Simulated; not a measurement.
# How long does B3LYP take for CH9NO2Si2?

CH9NO2Si2 has 15 atoms, and is taken here as neutral and with spin multiplicity 1. A geometry optimisation at the B3LYP-D4/STO-3G level (47 basis functions) needed 66 s, on 1 thread of an Intel Xeon 6975P-C (Granite Rapids). Every run below took under five minutes.

Neighbour distances at the start include: Si–O 1.64 to 1.70 Å, Si–N 1.71 Å, Si–C 1.83 Å, Si–H 1.43 to 1.49 Å. Geometry optimisations, computed with an electronic-structure code.
- BLYP-D4 (STO-3G, 47 functions; unrestricted): 75 s on 1 thread of an Intel Xeon 6975P-C (Granite Rapids); energy −817.61659 hartree, dipole 1.28 D
- PBE (6-31G*, 116 functions): 95 s on 2 threads of an AMD EPYC 7R43 (Zen 3); energy −827.23136 hartree, dipole 2.05 D
- B3LYP-D4 (STO-3G, 47 functions): 66 s on 1 thread of an Intel Xeon 6975P-C (Granite Rapids); energy −817.80204 hartree, dipole 1.24 D

No ratio to PBE/6-31G* is drawn for B3LYP-D4/STO-3G, since the runs differ in hardware and settings.

The B3LYP-D4/STO-3G run was launched with `dft run input.yaml --threads 1 --pin off --max-ram 2048MiB --backend cpu --events-out ev --progress --plain --runs-dir out`.

Each time is the wall time of a single run on a host shared with other jobs, which makes it rough. The program was a development build of December 2026, and later builds may differ in speed. Unless noted, its times include a search for a lower state from other starts. Results belong to these settings; their convergence is not shown here.
